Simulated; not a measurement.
# Timings for CH6O3Si: PBE, CCSD(T) and more

CH6O3Si (SMILES OCO[SiH2]O) has 11 atoms, and is taken here as neutral and with spin multiplicity 1. A run at the CCSD(T)/def2-TZVPP level (250 basis functions) took 3.3 min, on 4 threads of an Arm Neoverse V1. Every run below took under five minutes.

Neighbour distances include: Si–O 1.64 to 1.65 Å, C–O 1.40 Å, Si–H 1.47 to 1.49 Å, O–H 0.96 Å. Single points, computed with an electronic-structure code. Each run used 4 threads of an Arm Neoverse V1.

| Method | Basis | Energy (hartree) | Correlation energy (hartree) | HOMO–LUMO gap (eV) | Dipole (D) | Wall time | Notes |
| --- | --- | --- | --- | --- | --- | --- | --- |
| PBE-D4 | def2-TZVPP (250 functions) | −556.65229 | – | 6.76 | 1.69 | 2.6 s | also forces |
| r²SCAN-D4 | def2-TZVPP (250 functions) | −556.93454 | – | 7.72 | 1.72 | 5.5 s | also forces |
| PBE0-D4 | def2-TZVPP (250 functions) | −556.68649 | – | 9.23 | – | 3.0 s |  |
| ωB97M-V | def2-TZVPP (250 functions) | −556.98483 | – | 13.09 | 1.73 | 12 s | also forces |
| ωB97X-V | def2-TZVPP (250 functions) | −556.96088 | – | 13.66 | – | 8.0 s |  |
| B2PLYP | def2-TZVPP (250 functions) | −556.79424 | – | – | – | 5.5 s | 9 frozen orbitals |
| MP2 | def2-QZVPP (478 functions) | −556.21871 | −1.09030 | – | – | 29 s | 9 frozen orbitals |
| CCSD(T) | def2-TZVPP (250 functions) | −556.18296 | −1.07690 | – | – | 3.3 min | 9 frozen orbitals |

On like hardware and at like settings, r²SCAN-D4/def2-TZVPP took about 2.1 times as long as PBE-D4/def2-TZVPP, and ωB97M-V/def2-TZVPP about 4.4 times. No ratio to PBE-D4/def2-TZVPP is drawn for the other higher levels, since the runs differ in settings.

The CCSD(T)/def2-TZVPP run was launched with `dft run in.yaml --threads 4 --pin off --events-out ev --progress --plain --max-ram 10444MiB`.

Each time is the wall time of a single run on a host shared with other jobs, which makes it rough. The times of the program are those of a development build of December 2026. Unless noted, its times include a search for a lower state from other starts. Results belong to these settings; their convergence is not shown here.
